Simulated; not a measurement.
# How long does HSE06 take for LaB62N64?

The system is a supercell of composition LaB62N64 with a charge of −3 per cell. A run at the HSE06 level (127 atoms, 1×1×1 shifted k mesh) needed 31 s, on one NVIDIA H100 GPU and 5 threads of an AMD EPYC 7R13 (Zen 3). Every run below took under a minute.

Cell: 127 atoms, edges of 9.953, 9.953 and 12.991 Å, angles of 90°, 90° and 120°, 8.78 Å³ per atom. Single points with forces, run with an electronic-structure code. Settings: a 1×1×1 shifted k mesh; no spin polarisation. Hardware for each run: one NVIDIA H100 GPU and 5 threads of an AMD EPYC 7R13 (Zen 3).
- r²SCAN (plane waves to 500 eV with PAW (an earlier set)): 18 s; gap 0.69 eV, largest force 0.260 eV/Å
- HSE06 (plane waves to 420 eV with PAW (an earlier set)): 31 s; gap 1.09 eV, largest force 1.110 eV/Å

No cost ratio is given, since the runs differ in settings. A busy host probably lengthened the run of r²SCAN.

Times are wall-clock times, each measured once on a shared host, where other jobs can slow it. Other jobs may have used the GPU too. The program was a development build of December 2026, and later builds may differ in speed. Gaps lie between the cell's highest filled and lowest empty level on the k mesh. The 1×1×1 mesh is coarse, and a denser one would cost more. The results hold for the settings shown, and need not be converged.
